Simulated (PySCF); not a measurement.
# CHBClF3O2 at 5 levels of theory: results, times and hardware

CHBClF3O2 (SMILES OB(Cl)OC(F)(F)F) has 9 atoms, and is taken here as neutral and with spin multiplicity 1. An NMR calculation at the B3LYP/pcSseg-1 level (148 basis functions) needed 12 s in PySCF, on 1 thread of an Arm Neoverse V1. Every run below took under a minute.

Neighbour distances include: B–Cl 1.76 Å, C–F 1.32 to 1.33 Å, C–O 1.35 Å, B–O 1.34 to 1.37 Å. NMR calculations, computed with PySCF 2.14.0 (with in-house routines). Settings: pcSseg-1 (148 functions); density fitting. Each run used 1 thread of an Arm Neoverse V1.

| Method | Mean C shielding (ppm) | Mean H shielding (ppm) | HOMO–LUMO gap (eV) | Wall time |
| --- | --- | --- | --- | --- |
| B97-D | 52.2 | 26.77 | 7.53 | 19 s |
| PBE | 49.5 | 26.46 | 7.37 | 18 s |
| B3LYP | 51.6 | 26.64 | 9.39 | 12 s |
| LC-ωPBE | 60.3 | 26.46 | 15.21 | 23 s |
| ωB97X-D | 59.2 | 26.62 | 13.78 | 17 s |

On like hardware and at like settings, B3LYP took about 0.69 times as long as PBE. A ratio under one can come from fewer iterations or a quieter host.

Times are wall-clock times, each measured once on a shared host, where other jobs can slow it. The results hold for the settings shown, and need not be converged.
